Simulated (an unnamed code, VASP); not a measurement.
# BiOCl at 2 levels of theory: results, times and hardware

The system is a periodic cell of composition BiOCl. A relaxation of the atoms at the r²SCAN level (24 atoms, 2×2×2 k mesh) took 18 s in the unnamed code, on 8 threads of an AMD EPYC 9R45 (Zen 5).

Starting cell: 24 atoms, space group P1, edges of 7.788, 7.788 and 9.367 Å, angles of 114.6°, 114.6° and 90°, 19.15 Å³ per atom. Relaxation of the atoms, computed with the unnamed code. Settings: plane waves to 500 eV with PAW; a 2×2×2 k mesh; no spin polarisation. r²SCAN took 18 s on 8 threads of an AMD EPYC 9R45 (Zen 5). Result: gap 3.07 eV.

Another cell: 24 atoms, edges of 7.759, 7.759 and 9.187 Å, angles of 115°, 115° and 90°, 18.48 Å³ per atom. Single point with forces, stress and fields on a grid, computed with VASP 6.6.1. Settings: plane waves to 600 eV with PAW (Bi_d, Cl, O); a 2×2×2 k mesh; no spin polarisation; PBEsol. Result: gap 2.59 eV, pressure 0.1 GPa, largest force 0.034 eV/Å.

The r²SCAN run was launched with `dft run input.yaml --threads 8 --pin off --max-ram 16384MiB --backend cpu --events-out ev --progress --plain --runs-dir out`.

Each time is the wall time of a single run on a host shared with other jobs, which makes it rough. The times of the unnamed code are those of a development build of December 2026. Gaps are read on the k mesh, which can miss the band edges. The results hold for the settings shown, and need not be converged.
